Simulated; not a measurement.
# Timings for La2O2: PBE, RPA@PBE and more

La2O2 has 4 atoms, and is taken here as neutral and with spin multiplicity 1. A run at the RPA@PBE/def2-TZVP level (142 basis functions) took 1.9 s, on 4 threads of an AMD EPYC 9B45 (Zen 5), building on an earlier run. Every run below took under ten seconds.

Neighbour distances: La–La 3.28 Å, La–O 2.14 Å. Single points, computed with an electronic-structure code. Settings: def2-TZVP (142 functions); no search from other starts; core potential; started from an earlier run. Each one ran with 4 threads of an AMD EPYC 9B45 (Zen 5).

| Method | Energy (hartree) | Correlation energy (hartree) | HOMO–LUMO gap (eV) | Wall time | Notes |
| --- | --- | --- | --- | --- | --- |
| LDA | −212.65903 | – | 0.61 | 0.40 s |  |
| PBE-D4 | −213.73007 | – | 0.58 | 0.65 s |  |
| B97M-V | −213.80203 | – | 0.53 | 2.7 s |  |
| r²SCAN-D4 | −213.78578 | – | 0.63 | 1.3 s |  |
| PBE0-D4 | −213.65882 | – | 1.29 | 1.1 s | also forces |
| ωB97M-V | −213.60491 | – | 3.32 | 3.3 s |  |
| ωB97X-V | −213.69679 | – | 3.35 | 3.1 s |  |
| PBE-QIDH | −213.48873 | – | – | 1.6 s | 2 frozen orbitals |
| MP2 | −213.16138 | −0.95976 | – | 0.60 s | 2 frozen orbitals |
| RPA@PBE | −213.51782 | −1.38546 | – | 1.9 s | 2 frozen orbitals |

No ratio to PBE-D4 is drawn for the higher levels, because of different settings or a start from an earlier run.

The RPA@PBE run was launched with `dft run in.yaml --threads 4 --pin off --events-out ev --progress --plain --max-ram 3916MiB`.

Times are wall-clock times, each measured once on a shared host, where other jobs can slow it. The program was a development build of December 2026, and later builds may differ in speed. The results hold for the settings shown, and need not be converged.
